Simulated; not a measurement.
# Sn2F: results and run times by method

Sn2F has 3 atoms, and is taken here as neutral and with spin multiplicity 2. A run at the PBE0-D4/def2-TZVP level (131 basis functions) took 2.6 s, on 4 threads of an Arm Neoverse V2, building on an earlier run. Every run below took under ten seconds.

Neighbour distances: Sn–Sn 2.97 Å, Sn–F 2.15 Å. Single points, run with an electronic-structure code. Settings: def2-TZVP (131 functions); unrestricted; no search from other starts; core potential; started from an earlier run. Each run used 4 threads of an Arm Neoverse V2.

| Method | Energy (hartree) | Wall time |
| --- | --- | --- |
| PBE-D4 | −528.44221 | 1.7 s |
| r²SCAN-D4 | −528.64774 | 4.4 s |
| PBE0-D4 | −528.44289 | 2.6 s |

No ratio to PBE-D4 is drawn for r²SCAN-D4 or PBE0-D4, because of a start from an earlier run.

The PBE0-D4 run was launched with `dft run in.yaml --threads 4 --pin off --events-out ev --progress --plain --max-ram 3916MiB`.

Each time is the wall time of a single run on a host shared with other jobs, which makes it rough. The program was a development build of December 2026, and later builds may differ in speed. The results hold for the settings shown, and need not be converged.
